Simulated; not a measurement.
# How long does r²SCAN take for C2H7LiN2?

C2H7LiN2 has 12 atoms, and is taken here as neutral and with spin multiplicity 1. A run at the r²SCAN-D4/def2-SVP level (100 basis functions) took 4.8 s, on 2 threads of an AMD EPYC (Zen 3). Every run below took under ten seconds.

Neighbour distances include: N–N 1.34 Å, C–N 1.27 Å, C–C 1.49 Å, Li–N 2.16 to 2.44 Å. Single points, computed with an electronic-structure code. Hardware for each run: 2 threads of an AMD EPYC (Zen 3).

| Method | Basis | Energy (hartree) | Wall time | Notes |
| --- | --- | --- | --- | --- |
| r²SCAN-D4 | def2-SVP (100 functions) | −197.09025 | 4.8 s | no search from other starts |
| HF | STO-3G (32 functions) | −193.60595 | 0.75 s |  |

No ratio is drawn from the two times, since the runs differ in settings.

The r²SCAN-D4/def2-SVP run was launched with `dft run input.yaml --threads 2 --pin off --max-ram 4350MiB --events-out events.jsonl --progress --plain --runs-dir runs`.

Times are wall-clock times, each measured once on a shared host, where other jobs can slow it. The program was a development build of December 2026, and later builds may differ in speed. Unless noted, its times include a search for a lower state from other starts. Results belong to these settings; their convergence is not shown here.
